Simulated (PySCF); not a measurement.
# C13H13Eu: results and run times by method

C13H13Eu has 27 atoms, and is taken here as neutral and with spin multiplicity 1. A run at the TPSSh level (280 basis functions) finished in 1.9 min in PySCF, on 8 threads of an Arm Neoverse V1, building on an earlier run. Every run below took under five minutes.

Neighbour distances: Eu–C 2.60 to 2.72 Å, C–C 1.42 Å, C–H 1.09 Å. Single points with forces, run with PySCF 2.14.0. Settings: Eu lcecp-1-SVP with ECP52, C def2-SVP, H def2-SVP (280 functions); density fitting; 6 f electrons in the core, outside the multiplicity; started from an earlier run. Each one ran with 8 threads of an Arm Neoverse V1.

| Method | Energy (hartree) | HOMO–LUMO gap (eV) | Dipole (D) | Wall time |
| --- | --- | --- | --- | --- |
| BP86 | −538.28089 | 3.41 | 1.00 | 40 s |
| revPBE | −538.12721 | 3.48 | 1.05 | 42 s |
| M06-L | −538.16709 | 3.68 | 1.16 | 69 s |
| TPSSh | −538.28738 | 4.18 | 1.15 | 1.9 min |

No ratio to BP86 is drawn for M06-L or TPSSh, because of a start from an earlier run.

The TPSSh run was launched with `OMP_NUM_THREADS=8 python run.py`.

Each time is the wall time of a single run on a host shared with other jobs, which makes it rough. Results belong to these settings; their convergence is not shown here.
